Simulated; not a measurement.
# The cost of calculations on C3H4FNSSi

C3H4FNSSi (SMILES Fc1scnc1[SiH3]) has 11 atoms, and is taken here as neutral and with spin multiplicity 1. A run at the CCSD(T)/def2-SVP level (126 basis functions) took 9.6 s, on 2 threads of an Intel Xeon 6975P-C (Granite Rapids). Every run below took under ten seconds.

Neighbour distances include: C–S 1.74 to 1.76 Å, Si–C 1.89 Å, C–F 1.32 Å, C–N 1.29 to 1.39 Å. Single points, computed with an electronic-structure code. Each run used 2 threads of an Intel Xeon 6975P-C (Granite Rapids).

| Method | Basis | Energy (hartree) | Correlation energy (hartree) | Wall time | Notes |
| --- | --- | --- | --- | --- | --- |
| MP2 | def2-TZVPP (295 functions) | −957.58112 | −1.21030 | 9.6 s | 15 frozen orbitals |
| CCSD(T) | def2-SVP (126 functions) | −956.85250 | −1.04417 | 9.6 s | 15 frozen orbitals |

No cost ratio is given, since the runs differ in settings.

Another geometry was used too. Neighbour distances include: C–S 1.73 to 1.74 Å, Si–C 1.89 Å, C–F 1.33 Å, C–N 1.28 to 1.36 Å. Single point, computed with an electronic-structure code. Settings: def2-SVP (126 functions); no search from other starts. r²SCAN-D4 took 1.5 s on 2 threads of an Intel Xeon 6975P-C (Granite Rapids). Result: energy −958.36190 hartree, HOMO–LUMO gap 4.70 eV.

The CCSD(T)/def2-SVP run was launched with `dft run input.yaml --threads 2 --pin off --max-ram 5220MiB --events-out events.jsonl --progress --plain --runs-dir runs`.

Each time is the wall time of a single run on a shared host, where other jobs can slow it. The program was a development build of December 2026, and later builds may differ in speed. Unless noted, its times include a search for a lower state from other starts. The results hold for the settings shown, and need not be converged.
